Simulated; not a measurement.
# How long does CCSD(T) take for C2H5AlSi?

C2H5AlSi has 9 atoms, and is taken here as neutral and with spin multiplicity 1. A run at the CCSD(T)/def2-TZVPP level (216 basis functions) needed 2.1 min, on 2 threads of an Intel Xeon Platinum 8175M (Skylake).

Neighbour distances include: Si–C 1.66 Å, Al–C 1.81 to 1.86 Å, Si–H 1.49 Å, C–H 1.09 Å. No bond of normal length joins C2H3AlSi and H2, which come within 2.15 Å. Single points, computed with an electronic-structure code. Settings: def2-TZVPP (216 functions). Hardware for each run: 2 threads of an Intel Xeon Platinum 8175M (Skylake).

| Method | Energy (hartree) | Correlation energy (hartree) | HOMO–LUMO gap (eV) | Wall time | Notes |
| --- | --- | --- | --- | --- | --- |
| PBE-D4 | −610.58244 | – | – | 3.5 s |  |
| r²SCAN-D4 | −610.86182 | – | – | 6.0 s |  |
| B3LYP-D4 | −611.02364 | – | – | 3.9 s |  |
| PBE0-D4 | −610.62050 | – | 2.01 | 5.5 s |  |
| ωB97M-V | −610.86602 | – | – | 12 s |  |
| CCSD(T) | −609.90039 | −0.62227 | – | 2.1 min | 12 frozen orbitals |

On like hardware and at like settings, r²SCAN-D4 took about 1.7 times as long as PBE-D4, ωB97M-V about 3.5 times and CCSD(T) about 36 times.

The CCSD(T) run was launched with `dft run in.yaml --threads 2 --pin off --events-out ev --progress --plain --max-ram 4352MiB`.

Times are wall-clock times, each measured once on a host shared with other jobs, which makes it rough. The times of the program are those of a development build of December 2026. Unless noted, its times include a search for a lower state from other starts. The results hold for the settings shown, and need not be converged.
